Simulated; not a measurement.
# Timings for TlBiS2: PBE, G₀W₀@PBE and more

The system is a crystal of composition TlBiS2. A run at the G₀W₀@PBE level (4 atoms, 3×3×2 k mesh) needed 7.0 min, on 4 threads of an Intel Xeon at 2.5 GHz (Skylake/Cascade Lake).

Cell: 4 atoms, space group P4/mmm, edges of 4.160, 4.160 and 5.873 Å, angles of 90°, 25.41 Å³ per atom. Single points with forces and stress, computed with an electronic-structure code. Settings: no spin polarisation. Hardware for each run: 2 threads of an Arm Neoverse V2.

| Method | Basis | k mesh | Gap (eV) | Pressure (GPa) | Wall time | Notes |
| --- | --- | --- | --- | --- | --- | --- |
| PBE | PAW, 420 eV | 6×6×4 | none | 1.2 | 5.8 s | also bands on a path and fields on a grid |
| r²SCAN | PAW, 500 eV | 6×6×4 | none | 0.0 | 7.7 s | also bands on a path |
| HSE06 | PAW, 420 eV | 4×4×4 | none | −0.6 | 94 s | also bands on a path and fields on a grid |
| PBE0 | PAW, 420 eV | 4×4×4 | none | −0.6 | 48 s |  |

No ratio to PBE is drawn for r²SCAN, HSE06 or PBE0, since the runs differ in settings.

Another cell: 4 atoms, space group P4/mmm, edges of 4.192, 4.192 and 5.928 Å, angles of 90°, 26.04 Å³ per atom. Single points, computed with an electronic-structure code. Settings: no spin polarisation.

| Method | Basis | k mesh | Gap (eV) | Pressure (GPa) | Wall time | Hardware | Notes |
| --- | --- | --- | --- | --- | --- | --- | --- |
| PBE | PAW, 420 eV | 6×6×5 | none | 0.1 | 1.5 s | 2 threads, Intel Xeon 6975P-C (Granite Rapids) | also forces and stress |
| G₀W₀@PBE | PAW, 500 eV | 3×3×2 | 0.08 | – | 7.0 min | 4 threads, Intel Xeon at 2.5 GHz (Skylake/Cascade Lake) | 651 empty bands; screening to 300 eV; contour deformation |

No ratio is drawn from the two times, since the runs differ in hardware and settings. The 0.08 eV of G₀W₀@PBE is a quasiparticle gap; its starting point has 0.06 eV.

Starting cell: 4 atoms, space group P4/mmm, edges of 4.160, 4.160 and 5.873 Å, angles of 90°, 25.41 Å³ per atom. Relaxation of cell and atoms, computed with an electronic-structure code. Further output: fields on a grid. Settings: plane waves to 420 eV with PAW; a 4×4×4 k mesh; no spin polarisation. HSE06 took 2.1 min on 2 threads of an Arm Neoverse V2. Result: relaxed volume 25.15 Å³/atom, no gap.

Starting cell: 4 atoms, space group P4/mmm, edges of 4.193, 4.193 and 5.906 Å, angles of 90°, 25.96 Å³ per atom. Relaxations of cell and atoms, run with an electronic-structure code. Settings: a 6×6×4 k mesh; no spin polarisation. Each run used 2 threads of an Arm Neoverse V2.

| Method | Basis | Relaxed volume (Å³/atom) | Gap (eV) | Wall time |
| --- | --- | --- | --- | --- |
| LDA | PAW, 420 eV | 23.86 | none | 10 s |
| r²SCAN | PAW, 500 eV | 25.41 | none | 24 s |

No ratio is drawn from the two times, since the runs differ in settings.

The G₀W₀@PBE run was launched with `dft run input.yaml --threads 4 --pin off --max-ram 12288MiB --backend cpu --events-out ev --progress --plain --runs-dir out`.

Each time is the wall time of a single run on a shared host, where other jobs can slow it. The times of the program are those of a development build of December 2026. Gaps are read on the k mesh, which can miss the band edges. The results hold for the settings shown, and need not be converged.
